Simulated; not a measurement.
# The cost of calculations on CH5ClGeSi

CH5ClGeSi (SMILES [CH3][Ge][SiH2]Cl) has 9 atoms, and is taken here as neutral and with spin multiplicity 1. A run at the r²SCAN-D4/def2-SVP level (107 basis functions) finished in 1.2 s, on 2 threads of an Intel Xeon 6975P-C (Granite Rapids). Every run below took under ten seconds.

Neighbour distances include: Ge–Si 2.43 Å, Ge–C 2.03 Å, Si–Cl 2.06 Å, Si–H 1.47 Å. Single points, run with an electronic-structure code. Each run used 2 threads of an Intel Xeon 6975P-C (Granite Rapids).
- r²SCAN-D4 (def2-SVP, 107 functions; no search from other starts): 1.2 s; energy −2867.20236 hartree, HOMO–LUMO gap 1.83 eV
- HF (STO-3G, 46 functions): 0.22 s; energy −2832.27426 hartree

No cost ratio is given, since the runs differ in settings.

The r²SCAN-D4/def2-SVP run was launched with `dft run input.yaml --threads 2 --pin off --max-ram 4350MiB --events-out events.jsonl --progress --plain --runs-dir runs`.

Each time is the wall time of a single run on a host shared with other jobs, which makes it rough. The program was a development build of December 2026, and later builds may differ in speed. Unless noted, its times include a search for a lower state from other starts. Results belong to these settings; their convergence is not shown here.
